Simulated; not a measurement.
# Si2PH5 at 2 levels of theory: results, times and hardware

Si2PH5 has 8 atoms, and is taken here with a charge of +1 and with spin multiplicity 2. A run at the r²SCAN-D4/def2-SVP level (79 basis functions) took 6.0 s, on 1 thread of an Arm Neoverse V2. Every run below took under ten seconds.

Neighbour distances: Si–P 2.14 to 2.15 Å, Si–H 1.45 to 1.48 Å. No bond of normal length joins Si2PH3, H and H, which come within 0.78 Å. Single points, computed with an electronic-structure code. Settings: unrestricted. Hardware for each run: 1 thread of an Arm Neoverse V2.

| Method | Basis | Energy (hartree) | Wall time | Notes |
| --- | --- | --- | --- | --- |
| r²SCAN-D4 | def2-SVP (79 functions) | −922.55855 | 6.0 s | no search from other starts |
| HF | STO-3G (32 functions) | −910.68828 | 0.93 s |  |

No cost ratio is given, since the runs differ in settings.

The r²SCAN-D4/def2-SVP run was launched with `dft run input.yaml --threads 1 --pin off --max-ram 2610MiB --events-out events.jsonl --progress --plain --runs-dir runs`.

Times are wall-clock times, each measured once on a shared host, where other jobs can slow it. The program was a development build of December 2026, and later builds may differ in speed. Unless noted, its times include a search for a lower state from other starts. Results belong to these settings; their convergence is not shown here.
